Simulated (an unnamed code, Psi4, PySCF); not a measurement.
# C2H6BF at 15 levels of theory: results, times and hardware

C2H6BF (SMILES CB(C)F) has 10 atoms, and is taken here as neutral and with spin multiplicity 1. A run at the CCSD(T)/def2-TZVPP level (208 basis functions) took 42 s in the unnamed code, on 4 threads of an Arm Neoverse V2.

Neighbour distances: B–F 1.34 Å, B–C 1.56 Å, C–H 1.09 to 1.10 Å. Single points, run with the unnamed code. Each run used 4 threads of an Arm Neoverse V2.

| Method | Basis | Energy (hartree) | Correlation energy (hartree) | HOMO–LUMO gap (eV) | Dipole (D) | Wall time | Notes |
| --- | --- | --- | --- | --- | --- | --- | --- |
| LDA | def2-TZVPP (208 functions) | −202.98622 | – | 6.10 | – | 0.65 s |  |
| revPBE-D4 | def2-TZVPP (208 functions) | −204.62472 | – | 6.29 | – | 1.1 s |  |
| B97M-V | def2-TZVPP (208 functions) | −204.65789 | – | 7.13 | – | 4.3 s |  |
| r²SCAN-D4 | def2-TZVPP (208 functions) | −204.56878 | – | 7.00 | 1.35 | 2.6 s | also forces |
| HSE06-D4 | def2-TZVPP (208 functions) | −204.43734 | – | 8.02 | – | 1.5 s |  |
| PBE0-D4 | def2-TZVPP (208 functions) | −204.44885 | – | 8.82 | – | 1.4 s |  |
| r²SCAN0-D4 | def2-TZVPP (208 functions) | −204.55014 | – | 9.29 | – | 2.5 s |  |
| B2PLYP | def2-TZVPP (208 functions) | −204.52089 | – | – | – | 2.4 s | 4 frozen orbitals |
| MP2 | def2-QZVPP (408 functions) | −204.28319 | −0.75590 | – | – | 10 s | 4 frozen orbitals |
| RPA@PBE | def2-TZVPP (208 functions) | −204.63425 | −1.15585 | – | – | 2.5 s | 4 frozen orbitals |
| CCSD(T) | def2-TZVPP (208 functions) | −204.28111 | −0.76320 | – | – | 42 s | 4 frozen orbitals |

At the same numerical settings on the same kind of machine, B2PLYP/def2-TZVPP took about 2.3 times as long as revPBE-D4/def2-TZVPP, RPA@PBE/def2-TZVPP about 2.4 times and CCSD(T)/def2-TZVPP about 40 times. No ratio to revPBE-D4/def2-TZVPP is drawn for r²SCAN-D4/def2-TZVPP or MP2/def2-QZVPP, since the runs differ in settings.

Neighbour distances: B–F 1.34 Å, B–C 1.56 Å, C–H 1.09 to 1.10 Å. Single points, computed with PySCF 2.14.0. Settings: def2-TZVPP (208 functions); density fitting. Hardware for each run: 2 threads of an Intel Xeon 6975P-C (Granite Rapids).

| Method | Energy (hartree) | Correlation energy (hartree) | HOMO–LUMO gap (eV) | Dipole (D) | Notes |
| --- | --- | --- | --- | --- | --- |
| PBE-D4 | −204.42494 | – | 6.23 | 1.29 |  |
| r²SCAN-D4 | −204.56886 | – | 7.00 | 1.35 |  |
| B3LYP-D4 | −204.69973 | – | 8.35 | 1.37 |  |
| PBE-QIDH | −204.41987 | – | – | – | 4 frozen orbitals |
| MP2 | −204.22062 | −0.70274 | – | – | 4 frozen orbitals |
| CCSD(T) | −204.28158 | −0.76370 | – | – | 4 frozen orbitals |

MP2 gives 92 % of the correlation energy of CCSD(T).

Neighbour distances: B–F 1.34 Å, B–C 1.56 Å, C–H 1.09 to 1.10 Å. Single points, computed with Psi4 1.11. Settings: density fitting. Hardware for each run: 2 threads of an Intel Xeon 6975P-C (Granite Rapids).

| Method | Basis | Energy (hartree) | Correlation energy (hartree) | HOMO–LUMO gap (eV) | Dipole (D) | Notes |
| --- | --- | --- | --- | --- | --- | --- |
| PBE-D4 | def2-TZVPP (208 functions) | −204.42492 | – | 6.23 | 1.30 |  |
| r²SCAN-D4 | def2-TZVPP (208 functions) | −204.56885 | – | 6.99 | 1.35 |  |
| ωB97M-V | def2-TZVPP (208 functions) | −204.58862 | – | 13.04 | 1.35 |  |
| MP2 | def2-QZVPP (408 functions) | −204.28289 | −0.75566 | – | – | 4 frozen orbitals; density fitting for correlation |
| CCSD(T) | def2-TZVPP (208 functions) | −204.28155 | −0.76370 | – | – | 4 frozen orbitals; density fitting for correlation |

No ratio to PBE-D4/def2-TZVPP is drawn for the higher levels, since the runs differ in settings.

Neighbour distances at the start: B–F 1.52 Å, B–C 1.57 Å, C–H 1.09 to 1.10 Å. Geometry optimisation, run with the unnamed code. Settings: def2-TZVP (160 functions). PBE0-D4 took 9.6 s on one NVIDIA H100 GPU and 4 threads of an AMD EPYC 7R13 (Zen 3). Result: energy −204.44654 hartree, dipole 1.40 D.

The CCSD(T)/def2-TZVPP (unnamed code) run was launched with `dft run in.yaml --threads 4 --pin off --events-out ev --progress --plain --max-ram 10444MiB`.

Times are wall-clock times, each measured once on a shared host, where other jobs can slow it. Other jobs may have used the GPU too. The unnamed code was a development build of December 2026, and later builds may differ in speed. Unless noted, its times include a search for a lower state from other starts. Results belong to these settings; their convergence is not shown here.
